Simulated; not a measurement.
# What LDA and CCSD(T) cost for MoHOCl3F2

MoHOCl3F2 (SMILES [OH][Mo]([F])([F])([Cl])([Cl])[Cl]) has 8 atoms, and is taken here as neutral and with spin multiplicity 1. A run at the CCSD(T)/def2-SVP level (132 basis functions) needed 16 s, on 4 threads of an Intel Xeon 6975P-C (Granite Rapids). Every run below took under a minute.

Neighbour distances: Mo–Cl 2.26 to 2.35 Å, Mo–F 1.84 Å, Mo–O 1.83 Å, O–H 0.97 Å. Single points, run with an electronic-structure code. Settings: core potential. Hardware for each run: 4 threads of an Intel Xeon 6975P-C (Granite Rapids).

| Method | Basis | Energy (hartree) | Correlation energy (hartree) | HOMO–LUMO gap (eV) | Dipole (D) | Wall time | Notes |
| --- | --- | --- | --- | --- | --- | --- | --- |
| LDA | def2-TZVPP (289 functions) | −1718.38024 | – | 1.74 | – | 1.4 s |  |
| BLYP-D4 | def2-TZVPP (289 functions) | −1724.70010 | – | 1.71 | – | 2.1 s |  |
| B97M-V | def2-TZVPP (289 functions) | −1724.26652 | – | 2.04 | – | 7.0 s |  |
| r²SCAN-D4 | def2-TZVPP (289 functions) | −1724.55999 | – | 1.96 | 1.70 | 4.4 s | also forces |
| HF | def2-SVPD (192 functions) | −1719.76744 | – | – | – | 3.3 s |  |
| HSE06-D4 | def2-TZVPP (289 functions) | −1723.92490 | – | 2.79 | – | 4.5 s |  |
| LC-ωPBE | def2-TZVPP (289 functions) | −1724.14350 | – | 8.10 | – | 2.9 s |  |
| PBE0-D4 | def2-TZVPP (289 functions) | −1723.95933 | – | 3.56 | – | 4.1 s |  |
| PBE-QIDH | def2-TZVPP (289 functions) | −1723.59547 | – | – | – | 8.5 s | 18 frozen orbitals |
| MP2 | def2-TZVPP (289 functions) | −1722.54207 | −1.95113 | – | – | 6.0 s | 18 frozen orbitals |
| RPA@PBE | def2-TZVPP (289 functions) | −1723.34383 | −2.89351 | – | – | 11 s | 18 frozen orbitals |
| CCSD(T) | def2-SVP (132 functions) | −1721.19637 | −1.47423 | – | – | 16 s | 18 frozen orbitals |

At the same numerical settings on the same kind of machine, PBE-QIDH/def2-TZVPP took about 5.9 times as long as LDA/def2-TZVPP, MP2/def2-TZVPP about 4.1 times and RPA@PBE/def2-TZVPP about 7.6 times. No ratio to LDA/def2-TZVPP is drawn for r²SCAN-D4/def2-TZVPP or CCSD(T)/def2-SVP, since the runs differ in settings.

The CCSD(T)/def2-SVP run was launched with `dft run in.yaml --threads 4 --pin off --events-out ev --progress --plain --max-ram 11315MiB`.

Times are wall-clock times, each measured once on a shared host, where other jobs can slow it. The times of the program are those of a development build of December 2026. Unless noted, its times include a search for a lower state from other starts. The results hold for the settings shown, and need not be converged.
